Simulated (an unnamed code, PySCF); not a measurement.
# The cost of calculations on C2HBCl2

C2HBCl2 has 6 atoms, and is taken here as neutral and with spin multiplicity 1. A run at the CCSD(T)/def2-TZVPP level (191 basis functions) finished in 64 s in the unnamed code, on 2 threads of an Intel Xeon Platinum 8259CL (Cascade Lake), building on an earlier run.

Neighbour distances: B–Cl 1.76 Å, C–C 1.22 Å, B–C 1.51 Å, C–H 1.07 Å. Single points, run with the unnamed code. Settings: no search from other starts; started from an earlier run. Each one ran with 2 threads of an Intel Xeon Platinum 8259CL (Cascade Lake).

| Method | Basis | Energy (hartree) | Correlation energy (hartree) | HOMO–LUMO gap (eV) | Wall time | Notes |
| --- | --- | --- | --- | --- | --- | --- |
| BLYP-D4 | def2-TZVP (173 functions) | −1022.12479 | – | 4.06 | 3.3 s |  |
| revPBE-D4 | def2-TZVP (173 functions) | −1021.97322 | – | 4.09 | 3.4 s |  |
| B97M-V | def2-TZVP (173 functions) | −1021.92993 | – | 4.67 | 10 s |  |
| r²SCAN-D4 | def2-TZVP (173 functions) | −1022.02894 | – | 4.53 | 5.5 s |  |
| HF | def2-TZVP (173 functions) | −1020.09267 | – | 12.68 | 3.1 s |  |
| B3LYP-D4 | def2-TZVP (173 functions) | −1022.19450 | – | 5.77 | 4.6 s |  |
| HSE06-D4 | def2-TZVP (173 functions) | −1021.69921 | – | 5.41 | 5.5 s |  |
| ωB97M-V | def2-TZVP (173 functions) | −1022.07176 | – | 10.51 | 13 s |  |
| B2PLYP | def2-TZVP (173 functions) | −1021.80218 | – | – | 9.0 s | 13 frozen orbitals |
| MP2 | def2-TZVP (173 functions) | −1020.85057 | −0.75790 | – | 4.3 s | 13 frozen orbitals |
| RPA@PBE | def2-TZVP (173 functions) | −1021.26472 | −1.22412 | – | 6.0 s | 13 frozen orbitals |
| CCSD(T) | def2-TZVPP (191 functions) | −1020.93776 | −0.84472 | – | 64 s | 13 frozen orbitals |

No ratio to BLYP-D4/def2-TZVP is drawn for the higher levels, because of different settings or a start from an earlier run.

Another geometry was used too. Neighbour distances: B–Cl 1.74 Å, C–C 1.21 Å, B–C 1.51 Å, C–H 1.07 Å. Single points, run with PySCF 2.14.0. Settings: def2-TZVPP (191 functions). Each run used 1 thread of an Arm Neoverse V1.

| Method | Energy (hartree) | Correlation energy (hartree) | HOMO–LUMO gap (eV) | Dipole (D) | Notes |
| --- | --- | --- | --- | --- | --- |
| PBE-D4 | −1021.64199 | – | 4.12 | 1.52 |  |
| r²SCAN-D4 | −1022.02967 | – | 4.60 | 1.64 |  |
| M06-2X | −1022.08319 | – | 8.44 | 1.66 |  |
| B2PLYP | −1021.80520 | – | – | – | 13 frozen orbitals |
| MP2 | −1020.85987 | −0.76550 | – | – | 13 frozen orbitals |

No ratio to PBE-D4 is drawn for the higher levels, since the runs differ in settings.

The CCSD(T)/def2-TZVPP run was launched with `dft run in.yaml --threads 2 --pin off --events-out ev --progress --plain --max-ram 4352MiB`.

Times are wall-clock times, each measured once on a shared host, where other jobs can slow it. The unnamed code was a development build of December 2026, and later builds may differ in speed. The results hold for the settings shown, and need not be converged.
